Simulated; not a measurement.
# What LDA and CCSD(T) cost for AlSiNH3Br

AlSiNH3Br (SMILES [Br][Al]1[NH][SiH2]1) has 7 atoms, and is taken here as neutral and with spin multiplicity 1. A run at the CCSD(T)/def2-TZVPP level (205 basis functions) finished in 1.8 min, on 2 threads of an Arm Neoverse V1.

Neighbour distances include: Al–Br 2.24 Å, Al–Si 2.29 Å, Si–N 1.77 Å, Al–N 1.77 Å. Single points, run with an electronic-structure code. Each run used 2 threads of an Arm Neoverse V1.

| Method | Basis | Energy (hartree) | Correlation energy (hartree) | HOMO–LUMO gap (eV) | Dipole (D) | Wall time | Notes |
| --- | --- | --- | --- | --- | --- | --- | --- |
| LDA | def2-TZVPP (205 functions) | −3156.52889 | – | 3.33 | – | 1.8 s |  |
| revPBE-D4 | def2-TZVPP (205 functions) | −3162.41427 | – | 3.52 | – | 3.0 s |  |
| B97M-V | def2-TZVPP (205 functions) | −3162.14880 | – | 3.90 | – | 13 s |  |
| r²SCAN-D4 | def2-TZVPP (205 functions) | −3162.65730 | – | 3.95 | 0.88 | 7.5 s | also forces |
| HSE06-D4 | def2-TZVPP (205 functions) | −3162.14867 | – | 4.48 | – | 5.5 s |  |
| PBE0-D4 | def2-TZVPP (205 functions) | −3162.15966 | – | 5.24 | – | 5.0 s |  |
| ωB97X-V | def2-TZVPP (205 functions) | −3162.40983 | – | 9.38 | – | 13 s |  |
| PBE-QIDH | def2-TZVPP (205 functions) | −3161.66364 | – | – | – | 8.5 s | 20 frozen orbitals |
| MP2 | aug-cc-pVTZ (274 functions) | −3160.26909 | −0.63711 | – | – | 27 s | 20 frozen orbitals; also forces |
| RPA@PBE | def2-TZVPP (205 functions) | −3160.61227 | −1.08596 | – | – | 7.0 s | 20 frozen orbitals |
| CCSD(T) | def2-TZVPP (205 functions) | −3160.31128 | −0.72873 | – | – | 1.8 min | 20 frozen orbitals |

At the same numerical settings on the same kind of machine, PBE-QIDH/def2-TZVPP took about 4.9 times as long as LDA/def2-TZVPP, RPA@PBE/def2-TZVPP about 4.0 times and CCSD(T)/def2-TZVPP about 62 times. No ratio to LDA/def2-TZVPP is drawn for r²SCAN-D4/def2-TZVPP or MP2/aug-cc-pVTZ, since the runs differ in settings.

The CCSD(T)/def2-TZVPP run was launched with `dft run in.yaml --threads 2 --pin off --events-out ev --progress --plain --max-ram 4352MiB`.

Times are wall-clock times, each measured once on a host shared with other jobs, which makes it rough. The times of the program are those of a development build of December 2026. Unless noted, its times include a search for a lower state from other starts. Results belong to these settings; their convergence is not shown here.
